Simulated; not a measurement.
What r²SCAN and CCSD(T) cost for C3H11BKN

C3H11BKN has 17 atoms, and is taken here as neutral and with spin multiplicity 1. A run at the CCSD(T)/def2-SVP level (149 basis functions) took 37 s, on 2 threads of an Intel Xeon Platinum 8488C (Sapphire Rapids). Every run below took under a minute.

Neighbour distances include: K–N 2.53 Å, K–C 3.03 to 3.10 Å, K–B 2.94 Å, C–C 1.54 Å. Single points, computed with an electronic-structure code. Each run used 2 threads of an Intel Xeon Platinum 8488C (Sapphire Rapids).

Method   Basis                       Energy (hartree)  Correlation energy (hartree)  HOMO–LUMO gap (eV)  Dipole (D)  Wall time  Notes
PBE0     def2-SVPD (215 functions)   −799.89800        –                             4.44                8.66        8.1 s      also forces
MP2      def2-TZVPP (342 functions)  −799.47752        −1.06579                      –                   –           13 s       10 frozen orbitals
CCSD(T)  def2-SVP (149 functions)    −799.00092        −0.88157                      –                   –           37 s       10 frozen orbitals

No ratio to PBE0/def2-SVPD is drawn for MP2/def2-TZVPP or CCSD(T)/def2-SVP, since the runs differ in settings.

Another geometry was used too. Neighbour distances include: K–N 2.47 Å, K–C 2.81 to 2.86 Å, K–B 2.78 Å, C–C 1.53 Å. Single point, computed with an electronic-structure code. Settings: def2-SVP (149 functions); no search from other starts. r²SCAN-D4 took 3.9 s on 2 threads of an Intel Xeon Platinum 8488C (Sapphire Rapids). Result: energy −800.13083 hartree.

The CCSD(T)/def2-SVP run was launched with:
    dft run input.yaml --threads 2 --pin off --max-ram 4350MiB --events-out events.jsonl --progress --plain --runs-dir runs

Times are wall-clock times, each measured once on a shared host, where other jobs can slow it. The program was a development build of December 2026, and later builds may differ in speed. Unless noted, its times include a search for a lower state from other starts. The results hold for the settings shown, and need not be converged.
